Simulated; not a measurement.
# Sn3H6O9 at 3 levels of theory: results, times and hardware

Sn3H6O9 has 18 atoms, and is taken here as neutral and with spin multiplicity 3, which need not be its ground state. A run at the PBE0-D4/def2-SVP level (234 basis functions) finished in 40 s, on 4 threads of an Arm Neoverse V2.

Neighbour distances: Sn–O 1.87 to 2.38 Å, O–O 1.42 to 1.46 Å, Sn–H 1.71 Å, O–H 0.97 to 1.04 Å. Single points, computed with an electronic-structure code. Settings: def2-SVP (234 functions); unrestricted; no search from other starts; core potential. Each one ran with 4 threads of an Arm Neoverse V2.
- PBE-D4 (started from an earlier run): 33 s; energy −1322.07199 hartree
- r²SCAN-D4 (started from an earlier run): 41 s; energy −1322.62953 hartree
- PBE0-D4: 40 s; energy −1322.00524 hartree

No ratio to PBE-D4 is drawn for r²SCAN-D4 or PBE0-D4, because of different settings or a start from an earlier run.

The PBE0-D4 run was launched with `dft run in.yaml --threads 4 --pin off --events-out ev --progress --plain --max-ram 6963MiB`.

Times are wall-clock times, each measured once on a host shared with other jobs, which makes it rough. The program was a development build of December 2026, and later builds may differ in speed. Results belong to these settings; their convergence is not shown here.
